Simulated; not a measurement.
# ZrB: results and run times by method

ZrB has 2 atoms, and is taken here with a charge of +1 and with spin multiplicity 7, which need not be its ground state. A run at the CCSDT(Q)/def2-TZVPP level (87 basis functions) took 5.5 s, on one NVIDIA H100 GPU and 2 threads of an AMD EPYC 7R13 (Zen 3).

Neighbour distances: Zr–B 2.15 Å. Single points, run with an electronic-structure code. Settings: core potential.

| Method | Basis | Energy (hartree) | Correlation energy (hartree) | Wall time | Hardware | Notes |
| --- | --- | --- | --- | --- | --- | --- |
| BLYP | def2-QZVPP (138 functions) | −71.23848 | – | 19 s | 1 × NVIDIA H100 + 2 threads, AMD EPYC 7R13 (Zen 3) | unrestricted |
| PBE | def2-QZVPP (138 functions) | −71.25885 | – | 18 s | 1 × NVIDIA H100 + 2 threads, AMD EPYC 7R13 (Zen 3) | unrestricted |
| B97M-V | def2-QZVPP (138 functions) | −71.31108 | – | 26 s | 1 × NVIDIA H100 + 2 threads, AMD EPYC 7R13 (Zen 3) | unrestricted |
| r²SCAN | def2-QZVPP (138 functions) | −71.31702 | – | 18 s | 1 × NVIDIA H100 + 2 threads, AMD EPYC 7R13 (Zen 3) | unrestricted |
| HF | def2-QZVPP (138 functions) | −70.75067 | – | 4.2 s | 1 thread, AMD EPYC 7R13 (Zen 3) | unrestricted |
| B3LYP | def2-QZVPP (138 functions) | −71.29279 | – | 10 s | 1 × NVIDIA H100 + 2 threads, AMD EPYC 7R13 (Zen 3) | unrestricted |
| PBE0 | def2-QZVPP (138 functions) | −71.24555 | – | 8.5 s | 1 × NVIDIA H100 + 2 threads, AMD EPYC 7R13 (Zen 3) | unrestricted |
| ωB97M-V | def2-QZVPP (138 functions) | −71.17749 | – | 16 s | 1 × NVIDIA H100 + 2 threads, AMD EPYC 7R13 (Zen 3) | unrestricted |
| B2PLYP | def2-QZVPP (138 functions) | −71.09301 | – | 8.0 s | 1 × NVIDIA H100 + 2 threads, AMD EPYC 7R13 (Zen 3) | 5 frozen orbitals; unrestricted |
| RPA@PBE | def2-TZVPP (87 functions) | −70.91043 | −0.18620 | 22 s | 1 thread, AMD EPYC 7R13 (Zen 3) | 5 frozen orbitals; unrestricted |
| CCSD(T) | def2-QZVPP (138 functions) | −70.82081 | −0.07015 | 18 s | 1 × NVIDIA H100 + 2 threads, AMD EPYC 7R13 (Zen 3) | 5 frozen orbitals; unrestricted |
| CCSDT(Q) | def2-TZVPP (87 functions) | −70.81616 | −0.06831 | 5.5 s | 1 × NVIDIA H100 + 2 threads, AMD EPYC 7R13 (Zen 3) | 5 frozen orbitals; unrestricted |
| CCSDTQ | def2-SVP (45 functions) | −70.76265 | −0.05840 | 14 s | 1 × NVIDIA H100 + 2 threads, AMD EPYC 7R13 (Zen 3) | 5 frozen orbitals; unrestricted |
| full CI | def2-SVP (45 functions) | −70.75968 | – | 3.9 min | 1 thread, AMD EPYC 7R13 (Zen 3) | 5 frozen orbitals; restricted open-shell |

No ratio to PBE/def2-QZVPP is drawn for the higher levels, because of different hardware or settings or searches for a lower state.

The CCSDT(Q)/def2-TZVPP run was launched with `dft run in.yaml --threads 2 --pin off --events-out ev --progress --plain --max-ram 15360MiB --backend cuda --devices 0, --max-vram 18GiB`.

Times are wall-clock times, each measured once on a host shared with other jobs, which makes it rough. Other jobs may have used the GPU too. The program was a development build of December 2026, and later builds may differ in speed. Unless noted, its times include a search for a lower state from other starts. Results belong to these settings; their convergence is not shown here.
